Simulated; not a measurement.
# The cost of calculations on GaPHCl

GaPHCl has 4 atoms, and is taken here with a charge of +1 and with spin multiplicity 2. A run at the CCSDT(Q)/cc-pVDZ level (68 basis functions) finished in 13 s, on one NVIDIA H100 GPU and 2 threads of an AMD EPYC 7R13 (Zen 3). Every run below took under a minute.

Neighbour distances: Ga–Cl 2.18 Å, Ga–P 2.41 Å, P–H 1.43 Å. Single points, computed with an electronic-structure code. Settings: cc-pVDZ (68 functions).

| Method | Energy (hartree) | Correlation energy (hartree) | Wall time | Hardware | Notes |
| --- | --- | --- | --- | --- | --- |
| PBE | −2726.05676 | – | 4.5 s | 1 thread, AMD EPYC 7R13 (Zen 3) | unrestricted |
| r²SCAN | −2726.61916 | – | 18 s | 1 thread, AMD EPYC 7R13 (Zen 3) | unrestricted; also forces |
| HF | −2723.79433 | – | 8.5 s | 1 thread, AMD EPYC 7R13 (Zen 3) | unrestricted |
| B3LYP | −2726.77417 | – | 4.5 s | 1 thread, AMD EPYC 7R13 (Zen 3) | unrestricted |
| PBE0 | −2726.15701 | – | 5.5 s | 1 thread, AMD EPYC 7R13 (Zen 3) | unrestricted; also forces |
| ωB97M-V | −2726.53984 | – | 17 s | 1 thread, AMD EPYC 7R13 (Zen 3) | unrestricted; also forces |
| PBE-QIDH | −2725.55419 | – | 8.0 s | 1 thread, AMD EPYC 7R13 (Zen 3) | 24 frozen orbitals; unrestricted |
| RPA@PBE | −2724.24305 | −0.49588 | 7.0 s | 1 thread, AMD EPYC 7R13 (Zen 3) | 24 frozen orbitals; unrestricted |
| CCSD(T) | −2724.11375 | −0.32841 | 24 s | 1 thread, AMD EPYC 7R13 (Zen 3) | 24 frozen orbitals; restricted open-shell; also forces |
| CCSDT(Q) | −2724.11652 | −0.32217 | 13 s | 1 × NVIDIA H100 + 2 threads, AMD EPYC 7R13 (Zen 3) | 24 frozen orbitals; unrestricted |

No ratio to PBE is drawn for the higher levels, because of different hardware or settings or searches for a lower state. ⟨S²⟩ of the unrestricted determinant reaches 1.14, against 0.75 for a pure spin state. The T1 diagnostic reaches 0.061, so coupled cluster is less dependable here than usual.

The CCSDT(Q) run was launched with `dft run in.yaml --threads 2 --pin off --events-out ev --progress --plain --max-ram 24576MiB --backend cuda --devices 0, --max-vram 18GiB`.

Times are wall-clock times, each measured once on a shared host, where other jobs can slow it. Other jobs may have used the GPU too. The times of the program are those of a development build of December 2026. Unless noted, its times include a search for a lower state from other starts. Results belong to these settings; their convergence is not shown here.
